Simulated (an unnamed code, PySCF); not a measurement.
# What r²SCAN and CCSD(T) cost for C4H4O4

C4H4O4 (SMILES Cc1oc(=O)oc1O) has 12 atoms, and is taken here as neutral and with spin multiplicity 1. A run at the CCSD(T)/def2-SVP level (132 basis functions) finished in 29 s in the unnamed code, on 4 threads of an Arm Neoverse V1.

Neighbour distances: C–O 1.19 to 1.41 Å, C–C 1.34 to 1.48 Å, O–H 0.97 Å, C–H 1.10 Å. Single points, run with the unnamed code. Each run used 4 threads of an Arm Neoverse V1.

| Method | Basis | Energy (hartree) | Correlation energy (hartree) | Wall time | Notes |
| --- | --- | --- | --- | --- | --- |
| MP2 | def2-TZVPP (304 functions) | −454.97928 | −1.55057 | 7.2 s | 8 frozen orbitals |
| CCSD(T) | def2-SVP (132 functions) | −454.20272 | −1.31406 | 29 s | 8 frozen orbitals |

No cost ratio is given, since the runs differ in settings.

Another geometry was used too. Neighbour distances: C–O 1.19 to 1.39 Å, C–C 1.34 to 1.48 Å, O–H 0.97 Å, C–H 1.09 Å. TDDFT calculation with polarisability, run with PySCF 2.14.0 (with in-house routines). Settings: def2-SVPD (204 functions); density fitting; PBE0 (6 singlets and 2 triplets). Result: lowest singlet excitation 5.28 eV, HOMO–LUMO gap 6.49 eV.

Neighbour distances: C–O 1.19 to 1.39 Å, C–C 1.34 to 1.48 Å, O–H 0.97 Å, C–H 1.09 Å. Single point, computed with the unnamed code. Settings: def2-SVP (132 functions); no search from other starts. r²SCAN-D4 took 1.8 s on 4 threads of an Arm Neoverse V1. Result: energy −455.14993 hartree.

The CCSD(T)/def2-SVP run was launched with `dft run input.yaml --threads 4 --pin off --max-ram 7830MiB --events-out events.jsonl --progress --plain --runs-dir runs`.

Times are wall-clock times, each measured once on a shared host, where other jobs can slow it. The unnamed code was a development build of December 2026, and later builds may differ in speed. Unless noted, its times include a search for a lower state from other starts. The results hold for the settings shown, and need not be converged.
